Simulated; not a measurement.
# The cost of calculations on CHGe2

CHGe2 has 4 atoms, and is taken here as neutral and with spin multiplicity 2. A run at the CCSDT(Q)/cc-pVDZ level (73 basis functions) finished in 3.8 min, on 1 thread of an Arm Neoverse V1.

Neighbour distances: Ge–C 1.78 to 1.79 Å, Ge–H 1.58 Å. Single points, computed with an electronic-structure code. Settings: cc-pVDZ (73 functions). Each one ran with 1 thread of an Arm Neoverse V1.

| Method | Energy (hartree) | Correlation energy (hartree) | Dipole (D) | Wall time | Notes |
| --- | --- | --- | --- | --- | --- |
| BLYP | −4192.64676 | – | – | 7.5 s | unrestricted |
| PBE | −4191.85701 | – | – | 6.0 s | unrestricted |
| r²SCAN | −4192.48211 | – | 0.36 | 14 s | unrestricted; also forces |
| HF | −4188.99211 | – | – | 30 s | unrestricted |
| B3LYP | −4192.62348 | – | – | 7.0 s | unrestricted |
| PBE0 | −4191.95341 | – | 0.28 | 9.0 s | unrestricted; also forces |
| ωB97M-V | −4192.28144 | – | 0.18 | 41 s | unrestricted; also forces |
| PBE-QIDH | −4191.15297 | – | – | 15 s | 29 frozen orbitals; unrestricted |
| MP2 | −4189.25313 | −0.26101 | – | 49 s | 29 frozen orbitals; unrestricted; also forces |
| RPA@PBE | −4189.42831 | −0.48845 | – | 9.5 s | 29 frozen orbitals; unrestricted |
| BCCD(T) | −4189.31337 | −0.32517 | – | 50 s | 29 frozen orbitals; restricted open-shell |
| CCSDT(Q) | −4189.31713 | −0.32893 | – | 3.8 min | 29 frozen orbitals; restricted open-shell |

No ratio to PBE is drawn for the higher levels, because of different settings or searches for a lower state. The T1 diagnostic reaches 0.093, so coupled cluster is less dependable here than usual.

The CCSDT(Q) run was launched with `dft run in.yaml --threads 1 --pin off --events-out ev --progress --plain --max-ram 2393MiB`.

Times are wall-clock times, each measured once on a host shared with other jobs, which makes it rough. The program was a development build of December 2026, and later builds may differ in speed. Unless noted, its times include a search for a lower state from other starts. Results belong to these settings; their convergence is not shown here.
